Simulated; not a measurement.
# AlSiH6O2F at 2 levels of theory: results, times and hardware

AlSiH6O2F has 11 atoms, and is taken here as neutral and with spin multiplicity 1. A geometry optimisation at the B3LYP-D4/def2-SVP level (108 basis functions) finished in 74 s, on 4 threads of an Arm Neoverse V2.

Neighbour distances at the start include: Si–O 1.66 Å, Al–O 1.70 to 1.76 Å, Si–H 1.49 to 1.50 Å, Al–H 1.56 Å. No bond of normal length joins AlSiH5O2 and HF, which come within 2.20 Å. Geometry optimisation, computed with an electronic-structure code. Settings: def2-SVP (108 functions). B3LYP-D4 took 74 s on 4 threads of an Arm Neoverse V2. Result: energy −785.70098 hartree, dipole 2.10 D.

Neighbour distances at the start include: Si–O 1.64 Å, Al–O 1.70 to 1.76 Å, Si–H 1.49 Å, Al–H 1.57 Å. No bond of normal length joins AlSiH5O2 and HF, which come within 2.20 Å. Geometry optimisation, run with an electronic-structure code. Settings: 6-31G* (95 functions). r²SCAN-D4 took 54 s on 4 threads of an Arm Neoverse V2. Result: energy −785.79573 hartree, dipole 3.69 D.

The B3LYP-D4/def2-SVP run was launched with `dft run input.yaml --threads 4 --pin off --max-ram 5120MiB --backend cpu --events-out ev --progress --plain --runs-dir out`.

Each time is the wall time of a single run on a host shared with other jobs, which makes it rough. The times of the program are those of a development build of December 2026. Unless noted, its times include a search for a lower state from other starts. The results hold for the settings shown, and need not be converged.
